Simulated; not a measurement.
# HfRh2Zn: results and run times by method

The system is a crystal of composition HfRh2Zn. A relaxation of cell and atoms at the r²SCAN level (4 atoms, 12×12×12 k mesh) took 2.8 min, on 1 thread of an Arm Neoverse V1. Every run below took under five minutes.

Starting cell: 4 atoms, space group Fm-3m, edges of 4.444 Å, angles of 60°, 15.52 Å³ per atom. Relaxations of cell and atoms, computed with an electronic-structure code. Settings: a 12×12×12 k mesh; no spin polarisation.
- PBE (plane waves to 420 eV with PAW): 31 s on 1 thread of an Intel Xeon Platinum 8488C (Sapphire Rapids); relaxed volume 15.49 Å³/atom, no gap
- r²SCAN (plane waves to 500 eV with PAW): 2.8 min on 1 thread of an Arm Neoverse V1; relaxed volume 15.09 Å³/atom, no gap

No ratio is drawn from the two times, since the runs differ in hardware and settings.

The r²SCAN run was launched with `dft run input.yaml --threads 1 --pin off --max-ram 2560MiB --backend cpu --events-out ev --progress --plain --runs-dir out`.

Each time is the wall time of a single run on a host shared with other jobs, which makes it rough. The program was a development build of December 2026, and later builds may differ in speed. Results belong to these settings; their convergence is not shown here.
